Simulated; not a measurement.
# Y3Sc5O12: results and run times by method

The system is a periodic cell of composition Y3Sc5O12. A run at the HSE06 level (80 atoms, 1×1×1 shifted k mesh) finished in 41 s, on one NVIDIA H100 GPU and 4 threads of an AMD EPYC 7R13 (Zen 3). Every run below took under a minute.

Cell: 80 atoms, space group P1, edges of 10.075 Å, angles of 90°, 12.78 Å³ per atom. Single point with forces, populations and analysis of states, run with an electronic-structure code. Settings: plane waves to 420 eV with PAW; a 1×1×1 shifted k mesh; no spin polarisation; symmetry off. HSE06 took 41 s on one NVIDIA H100 GPU and 4 threads of an AMD EPYC 7R13 (Zen 3). Result: gap 6.03 eV, largest force 0.071 eV/Å.

Starting cell: 80 atoms, space group P1, edges of 10.075 Å, angles of 90°, 12.78 Å³ per atom. Its atoms' positions may differ from those above. Relaxation of the atoms and part of the cell, run with an electronic-structure code. Further output: populations. Settings: plane waves to 420 eV with PAW; a 1×1×1 shifted k mesh; no spin polarisation; symmetry off. PBEsol took 11 s on one NVIDIA H100 GPU and 4 threads of an AMD EPYC 7R13 (Zen 3). Result: relaxed volume 12.78 Å³/atom, gap 4.22 eV.

The HSE06 run was launched with `dft run in.yaml --threads 4 --pin off --max-ram 42750MiB --runs-dir r --events-out ev --progress --plain --backend cuda --devices 0, --max-vram 37GiB`.

Each time is the wall time of a single run on a host shared with other jobs, which makes it rough. Other jobs may have used the GPU too. The program was a development build of December 2026, and later builds may differ in speed. Gaps are read on the k mesh, which can miss the band edges. The results hold for the settings shown, and need not be converged.
